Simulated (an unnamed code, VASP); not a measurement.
# What r²SCAN cost for RbPbP

The system is a crystal of composition RbPbP. A relaxation of cell and atoms at the r²SCAN+rVV10 level (6 atoms, 4×4×4 k mesh) took 38 s in the unnamed code, on 2 threads of an AMD EPYC 9R45 (Zen 5).

Starting cell: 6 atoms, space group P4/nmm, edges of 5.092, 5.092 and 7.781 Å, angles of 90°, 33.63 Å³ per atom. Relaxation of cell and atoms, run with the unnamed code. Settings: plane waves to 500 eV with PAW; a 4×4×4 k mesh; no spin polarisation. r²SCAN+rVV10 took 38 s on 2 threads of an AMD EPYC 9R45 (Zen 5). Result: relaxed volume 33.74 Å³/atom, no gap.

The cell is the same as at the start above. Single point with forces and stress, run with VASP 6.6.1. Settings: plane waves to 500 eV with PAW (P, Pb_d, Rb_sv); a 4×4×4 k mesh; no spin polarisation; PBEsol with 1 MPI rank on an Intel Xeon. Result: no gap, pressure 0.0 GPa, largest force 0.007 eV/Å.

The r²SCAN+rVV10 run was launched with `dft run input.yaml --threads 2 --pin off --max-ram 2211MiB --backend cpu --events-out ev --progress --plain --runs-dir out`.

Times are wall-clock times, each measured once on a host shared with other jobs, which makes it rough. The unnamed code was a development build of December 2026, and later builds may differ in speed. The results hold for the settings shown, and need not be converged.
